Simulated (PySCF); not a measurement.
# C8H6O4: results and run times by method

C8H6O4 (SMILES CC(=O)c1ccoc(=O)c1C=O) has 18 atoms, and is taken here as neutral and with spin multiplicity 1. An NMR calculation at the mPW1PW91/pcSseg-1 level (234 basis functions) took 38 s in PySCF, on 1 thread of an AMD EPYC 7R13 (Zen 3).

Neighbour distances: C–O 1.20 to 1.39 Å, C–C 1.35 to 1.51 Å, C–H 1.08 to 1.10 Å. NMR calculation, run with PySCF 2.14.0 (with in-house routines). Settings: pcSseg-1 (234 functions); density fitting; continuum solvent, dimethylsulfoxide. mPW1PW91 took 38 s on 1 thread of an AMD EPYC 7R13 (Zen 3). Result: mean C shielding 37.8 ppm, mean H shielding 26.15 ppm, HOMO–LUMO gap 4.72 eV.

Another geometry was used too. Neighbour distances: C–O 1.20 to 1.39 Å, C–C 1.35 to 1.52 Å, C–H 1.08 to 1.11 Å. NMR calculation, run with PySCF 2.14.0 (with in-house routines). Settings: 6-31G* (180 functions); density fitting. KT3 took 49 s on 1 thread of an AMD EPYC 7R13 (Zen 3). Result: mean C shielding 68.0 ppm, mean H shielding 27.44 ppm, HOMO–LUMO gap 2.45 eV.

Times are wall-clock times, each measured once on a host shared with other jobs, which makes it rough. The results hold for the settings shown, and need not be converged.
